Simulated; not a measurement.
# Timings for C33H17F3OS6: PBE and PBE0

C33H17F3OS6 has 60 atoms, and is taken here with a charge of +1 and with spin multiplicity 2. A run at the PBE0-D4/def2-TZVP level (1471 basis functions) took 56 s, on one NVIDIA H100 GPU and 5 threads of an AMD EPYC 7R13 (Zen 3).

Neighbour distances include: C–S 1.74 to 1.77 Å, C–F 1.32 to 1.35 Å, C–O 1.36 to 1.42 Å, C–C 1.36 to 1.46 Å. Single points, run with an electronic-structure code. Settings: def2-TZVP (1471 functions); unrestricted; no search from other starts; density fitting. Each run used one NVIDIA H100 GPU and 5 threads of an AMD EPYC 7R13 (Zen 3).
- PBE-D4 (started from an earlier run): 26 s; energy −4029.27486 hartree
- PBE0-D4: 56 s; energy −4029.49505 hartree

No ratio is drawn from the two times, since the runs differ in settings.

The PBE0-D4 run was launched with `dft run in.yaml --threads 5 --pin off --events-out ev --progress --plain --max-ram 66560MiB --backend cuda --devices 0, --max-vram 37GiB`.

Each time is the wall time of a single run on a shared host, where other jobs can slow it. Other jobs may have used the GPU too. The program was a development build of December 2026, and later builds may differ in speed. Results belong to these settings; their convergence is not shown here.
